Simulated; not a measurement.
# The cost of calculations on Hf2N2

Hf2N2 has 4 atoms, and is taken here with a charge of −1 and with spin multiplicity 2. A run at the PBE0-D4/def2-TZVPD level (160 basis functions) finished in 5.5 s, on 4 threads of an Arm Neoverse V1, building on an earlier run. Every run below took under a minute.

Neighbour distances: Hf–Hf 2.78 Å, Hf–N 1.92 Å. Single points, run with an electronic-structure code. Settings: def2-TZVPD (160 functions); unrestricted; no search from other starts; core potential; started from an earlier run. Hardware for each run: 4 threads of an Arm Neoverse V1.

| Method | Energy (hartree) | Wall time |
| --- | --- | --- |
| PBE-D4 | −205.58448 | 3.3 s |
| r²SCAN-D4 | −205.62673 | 22 s |
| PBE0-D4 | −205.48852 | 5.5 s |

No ratio to PBE-D4 is drawn for r²SCAN-D4 or PBE0-D4, because of a start from an earlier run. The highest filled level lies above zero in at least one run, where the extra charge is then held only by the finite basis.

The PBE0-D4 run was launched with `dft run in.yaml --threads 4 --pin off --events-out ev --progress --plain --max-ram 3916MiB`.

Each time is the wall time of a single run on a shared host, where other jobs can slow it. The program was a development build of December 2026, and later builds may differ in speed. The results hold for the settings shown, and need not be converged.
